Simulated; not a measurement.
# What PBE and HSE06 cost for KBiF6

The system is a crystal of composition KBiF6. A run at the HSE06 level (16 atoms, 4×4×2 k mesh) took 2.6 min, on one NVIDIA H100 GPU and 2 threads of an AMD EPYC 7R13 (Zen 3). Every run below took under five minutes.

Cell: 16 atoms, space group P4_2/mcm, edges of 5.398, 5.398 and 9.629 Å, angles of 90°, 17.53 Å³ per atom. Single points with forces, stress and bands on a path, run with an electronic-structure code. Settings: no spin polarisation. Each one ran with one NVIDIA H100 GPU and 2 threads of an AMD EPYC 7R13 (Zen 3).
- PBE (plane waves to 420 eV with PAW; 6×6×4 mesh): 42 s; gap 3.29 eV, pressure 3.7 GPa, largest force 0.486 eV/Å
- r²SCAN (plane waves to 500 eV with PAW; 6×6×4 mesh): 25 s; gap 3.89 eV, pressure 0.0 GPa, largest force 0.005 eV/Å
- HSE06 (plane waves to 420 eV with PAW; 4×4×2 mesh; also fields on a grid): 2.6 min; gap 5.36 eV, pressure −0.5 GPa, largest force 0.352 eV/Å
- PBE0 (plane waves to 420 eV with PAW; 4×4×2 mesh): 2.2 min; gap 6.14 eV, pressure −0.5 GPa, largest force 0.358 eV/Å

No ratio to PBE is drawn for r²SCAN, HSE06 or PBE0, since the runs differ in settings.

Starting cell: 16 atoms, space group P4_2/mcm, edges of 5.499, 5.499 and 10.158 Å, angles of 90°, 19.20 Å³ per atom. Relaxation of cell and atoms, computed with an electronic-structure code. Settings: plane waves to 500 eV with PAW; a 4×4×2 k mesh; no spin polarisation. r²SCAN took 56 s on one NVIDIA H100 GPU and 2 threads of an AMD EPYC 7R13 (Zen 3). Result: relaxed volume 17.53 Å³/atom, gap 3.89 eV.

Each time is the wall time of a single run on a host shared with other jobs, which makes it rough. Other jobs may have used the GPU too. The times of the program are those of a development build of December 2026. Gaps are read on the k mesh, which can miss the band edges. The results hold for the settings shown, and need not be converged.
